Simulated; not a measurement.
# Timings for C2H3BO: PBE, CCSD(T) and more

C2H3BO has 7 atoms, and is taken here with a charge of +1 and with spin multiplicity 2. A run at the CCSD(T)/def2-TZVPP level (166 basis functions) finished in 1.7 min, on 2 threads of an Arm Neoverse V2. Every run below took under five minutes.

Neighbour distances include: C–O 1.21 Å, C–C 1.46 Å, B–C 1.39 Å, C–H 1.09 to 1.11 Å. Single points, computed with an electronic-structure code. Hardware for each run: 2 threads of an Arm Neoverse V2.

| Method | Basis | Energy (hartree) | Correlation energy (hartree) | Wall time | Notes |
| --- | --- | --- | --- | --- | --- |
| PBE-D4 | def2-TZVPP (166 functions) | −177.51343 | – | 6.5 s | unrestricted |
| r²SCAN-D4 | def2-TZVPP (166 functions) | −177.63059 | – | 20 s | unrestricted |
| B3LYP-D4 | def2-TZVPP (166 functions) | −177.74267 | – | 13 s | unrestricted |
| PBE0-D4 | def2-TZVPP (166 functions) | −177.51668 | – | 11 s | unrestricted |
| ωB97M-V | def2-TZVPP (166 functions) | −177.65856 | – | 30 s | unrestricted |
| B2PLYP | def2-TZVPP (166 functions) | −177.57808 | – | 11 s | 4 frozen orbitals; unrestricted |
| MP2 | def2-QZVPP (318 functions) | −177.32435 | −0.59164 | 29 s | 4 frozen orbitals; unrestricted |
| RPA@PBE | def2-mTZVPP (96 functions) | −177.50408 | −0.86859 | 6.0 s | 4 frozen orbitals; restricted open-shell |
| CCSD(T) | def2-TZVPP (166 functions) | −177.34653 | −0.62168 | 1.7 min | 4 frozen orbitals; unrestricted |

No ratio to PBE-D4/def2-TZVPP is drawn for the higher levels, because of different settings or searches for a lower state. ⟨S²⟩ of the unrestricted determinant reaches 0.97, against 0.75 for a pure spin state.

The CCSD(T)/def2-TZVPP run was launched with `dft run in.yaml --threads 2 --pin off --events-out ev --progress --plain --max-ram 4352MiB`.

Each time is the wall time of a single run on a host shared with other jobs, which makes it rough. The times of the program are those of a development build of December 2026. Unless noted, its times include a search for a lower state from other starts. Results belong to these settings; their convergence is not shown here.
